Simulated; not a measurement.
# The cost of calculations on C4H6FN

C4H6FN (SMILES CNC#CCF) has 12 atoms, and is taken here as neutral and with spin multiplicity 1. A run at the CCSD(T)/def2-TZVPP level (270 basis functions) finished in 4.1 min, on 4 threads of an Arm Neoverse V2. Every run below took under five minutes.

Neighbour distances include: C–F 1.39 Å, C–N 1.33 to 1.45 Å, C–C 1.21 to 1.44 Å, N–H 1.01 Å. Single points, run with an electronic-structure code. Hardware for each run: 4 threads of an Arm Neoverse V2.

| Method | Basis | Energy (hartree) | Correlation energy (hartree) | HOMO–LUMO gap (eV) | Dipole (D) | Wall time | Notes |
| --- | --- | --- | --- | --- | --- | --- | --- |
| PBE-D4 | def2-TZVPP (270 functions) | −310.31272 | – | 5.06 | 3.08 | 2.4 s | also forces |
| r²SCAN-D4 | def2-TZVPP (270 functions) | −310.50349 | – | 5.80 | 3.11 | 4.1 s | also forces |
| PBE0-D4 | def2-TZVPP (270 functions) | −310.32741 | – | 7.14 | – | 2.4 s |  |
| ωB97M-V | def2-TZVPP (270 functions) | −310.55386 | – | 10.82 | 2.96 | 9.5 s | also forces |
| ωB97X-V | def2-TZVPP (270 functions) | −310.57136 | – | 11.36 | – | 6.5 s |  |
| B2PLYP | def2-TZVPP (270 functions) | −310.43479 | – | – | – | 5.5 s | 6 frozen orbitals |
| MP2 | def2-QZVPP (522 functions) | −310.08324 | −1.17558 | – | – | 24 s | 6 frozen orbitals |
| CCSD(T) | def2-TZVPP (270 functions) | −310.06691 | −1.17290 | – | – | 4.1 min | 6 frozen orbitals |

On like hardware and at like settings, r²SCAN-D4/def2-TZVPP took about 1.7 times as long as PBE-D4/def2-TZVPP, and ωB97M-V/def2-TZVPP about 4.0 times. No ratio to PBE-D4/def2-TZVPP is drawn for the other higher levels, since the runs differ in settings.

The CCSD(T)/def2-TZVPP run was launched with `dft run in.yaml --threads 4 --pin off --events-out ev --progress --plain --max-ram 10444MiB`.

Each time is the wall time of a single run on a host shared with other jobs, which makes it rough. The program was a development build of December 2026, and later builds may differ in speed. Unless noted, its times include a search for a lower state from other starts. The results hold for the settings shown, and need not be converged.
